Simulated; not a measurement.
# AlBH4O: results and run times by method

AlBH4O (SMILES [BH3-][Al+][OH]) has 7 atoms, and is taken here as neutral and with spin multiplicity 1. A run at the CCSD(T)/def2-TZVPP level (160 basis functions) needed 11 s, on 2 threads of an Arm Neoverse V2.

Neighbour distances: Al–O 1.65 Å, Al–B 2.04 Å, O–H 0.95 Å, B–H 1.19 Å. Single points, run with an electronic-structure code. Hardware for each run: 2 threads of an Arm Neoverse V2.
- r²SCAN-D4 (def2-SVP, 66 functions; no search from other starts): 0.74 s; energy −344.67797 hartree
- HF (STO-3G, 23 functions): 0.06 s; energy −339.53833 hartree

No ratio is drawn from the two times, since the runs differ in settings.

Another geometry was used too. Neighbour distances: Al–O 1.66 Å, Al–B 2.09 Å, O–H 0.95 Å, B–H 1.21 Å. Single point, computed with an electronic-structure code. Settings: def2-TZVPP (160 functions). CCSD(T) (7 frozen orbitals) took 11 s on 2 threads of an Arm Neoverse V2. Result: energy −344.33754 hartree, correlation energy −0.48694 hartree.

The CCSD(T)/def2-TZVPP run was launched with `dft run input.yaml --threads 2 --pin off --max-ram 4350MiB --events-out events.jsonl --progress --plain --runs-dir runs`.

Times are wall-clock times, each measured once on a host shared with other jobs, which makes it rough. The times of the program are those of a development build of December 2026. Unless noted, its times include a search for a lower state from other starts. The results hold for the settings shown, and need not be converged.
